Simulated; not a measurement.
# C10H10Cl4N2Sn: results and run times by method

C10H10Cl4N2Sn has 27 atoms, and is taken here as neutral and with spin multiplicity 3, which need not be its ground state. A run at the PBE0-D4/def2-TZVP level (630 basis functions) needed 21 s, on one NVIDIA H100 GPU and 2 threads of an AMD EPYC 7R13 (Zen 3). Every run below took under a minute.

Neighbour distances include: Sn–Cl 2.40 to 2.45 Å, Sn–N 2.38 Å, C–N 1.35 Å, C–C 1.40 Å. Single points, computed with an electronic-structure code. Settings: def2-TZVP (630 functions); unrestricted; no search from other starts; density fitting; core potential. Each one ran with one NVIDIA H100 GPU and 2 threads of an AMD EPYC 7R13 (Zen 3).

| Method | Energy (hartree) | Wall time | Notes |
| --- | --- | --- | --- |
| PBE-D4 | −2550.65964 | 22 s | started from an earlier run |
| r²SCAN-D4 | −2551.67985 | 19 s | started from an earlier run |
| PBE0-D4 | −2550.82096 | 21 s |  |

No ratio to PBE-D4 is drawn for r²SCAN-D4 or PBE0-D4, because of different settings or a start from an earlier run.

The PBE0-D4 run was launched with `dft run in.yaml --threads 2 --pin off --events-out ev --progress --plain --max-ram 32768MiB --backend cuda --devices 0, --max-vram 18GiB`.

Times are wall-clock times, each measured once on a host shared with other jobs, which makes it rough. Other jobs may have used the GPU too. The program was a development build of December 2026, and later builds may differ in speed. Results belong to these settings; their convergence is not shown here.
